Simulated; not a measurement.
# C2H8AlAs: results and run times by method

C2H8AlAs has 12 atoms, and is taken here as neutral and with spin multiplicity 1. A run at the CCSD(T)/def2-TZVP level (195 basis functions) finished in 63 s, on 4 threads of an Arm Neoverse V2, building on an earlier run. Every run below took under five minutes.

Neighbour distances: Al–As 2.46 Å, Al–C 1.97 Å, As–H 1.54 Å, C–H 1.11 Å. Single points, run with an electronic-structure code. Settings: no search from other starts. Each run used 4 threads of an Arm Neoverse V2.

| Method | Basis | Energy (hartree) | Correlation energy (hartree) | HOMO–LUMO gap (eV) | Wall time | Notes |
| --- | --- | --- | --- | --- | --- | --- |
| BLYP-D4 | def2-TZVP (195 functions) | −2559.40262 | – | 4.03 | 2.0 s | started from an earlier run |
| PBE-D4 | def2-TZVP (195 functions) | −2558.80385 | – | 4.07 | 1.8 s | started from an earlier run |
| r²SCAN-D4 | def2-TZVP (195 functions) | −2559.30535 | – | 4.60 | 3.8 s | started from an earlier run |
| HF | STO-3G (45 functions) | −2527.82353 | – | 14.40 | 0.15 s |  |
| r²SCANh-D4 | def2-TZVP (195 functions) | −2559.29528 | – | 5.23 | 4.7 s | started from an earlier run |
| ωB97M-V | def2-TZVP (195 functions) | −2559.18589 | – | 9.46 | 8.5 s | started from an earlier run |
| ωB97X-V | def2-TZVP (195 functions) | −2559.12105 | – | 9.90 | 7.5 s | started from an earlier run |
| RPA@PBE | def2-TZVP (195 functions) | −2557.68073 | −1.16544 | – | 3.8 s | 16 frozen orbitals; started from an earlier run |
| CCSD(T) | def2-TZVP (195 functions) | −2557.33786 | −0.76969 | – | 63 s | 16 frozen orbitals; started from an earlier run |

No ratio to PBE-D4/def2-TZVP is drawn for the higher levels, because of a start from an earlier run.

The CCSD(T)/def2-TZVP run was launched with `dft run in.yaml --threads 4 --pin off --events-out ev --progress --plain --max-ram 3916MiB`.

Times are wall-clock times, each measured once on a shared host, where other jobs can slow it. The program was a development build of December 2026, and later builds may differ in speed. Results belong to these settings; their convergence is not shown here.
